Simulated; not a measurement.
# How long does CCSD take for BHOBrF?

BHOBrF has 5 atoms, and is taken here with a charge of −1 and with spin multiplicity 2. A run at the CCSD/def2-SVPD level (115 basis functions) took 3.9 min, on 1 thread of an Arm Neoverse V2. Every run below took under five minutes.

Neighbour distances: B–Br 1.93 Å, B–F 1.31 Å, B–O 1.34 Å, O–H 0.96 Å. Single points, run with an electronic-structure code. Settings: unrestricted. Each one ran with 1 thread of an Arm Neoverse V2.

| Method | Basis | Energy (hartree) | Correlation energy (hartree) | Wall time | Notes |
| --- | --- | --- | --- | --- | --- |
| BLYP | def2-SVPD (115 functions) | −2774.34952 | – | 18 s |  |
| PBE | def2-SVPD (115 functions) | −2773.75950 | – | 22 s |  |
| r²SCAN | def2-SVPD (115 functions) | −2774.24653 | – | 55 s |  |
| HF | def2-SVPD (115 functions) | −2771.63485 | – | 20 s |  |
| B3LYP | 6-31G* (82 functions) | −2774.43667 | – | 23 s |  |
| MP2 | def2-SVPD (115 functions) | −2772.35470 | −0.71985 | 15 s | 12 frozen orbitals |
| CCSD | def2-SVPD (115 functions) | −2772.36359 | −0.72874 | 3.9 min | 12 frozen orbitals |

No ratio to PBE/def2-SVPD is drawn for the higher levels, because of different settings or searches for a lower state. The highest filled level lies above zero in at least one run, where the extra charge is then held only by the finite basis. MP2/def2-SVPD gives 99 % of the correlation energy of CCSD/def2-SVPD.

The CCSD/def2-SVPD run was launched with `dft run in.yaml --threads 1 --pin off --max-ram 2610MiB --events-out events.jsonl --progress --plain --runs-dir runs`.

Times are wall-clock times, each measured once on a shared host, where other jobs can slow it. The program was a development build of December 2026, and later builds may differ in speed. Unless noted, its times include a search for a lower state from other starts. Results belong to these settings; their convergence is not shown here.
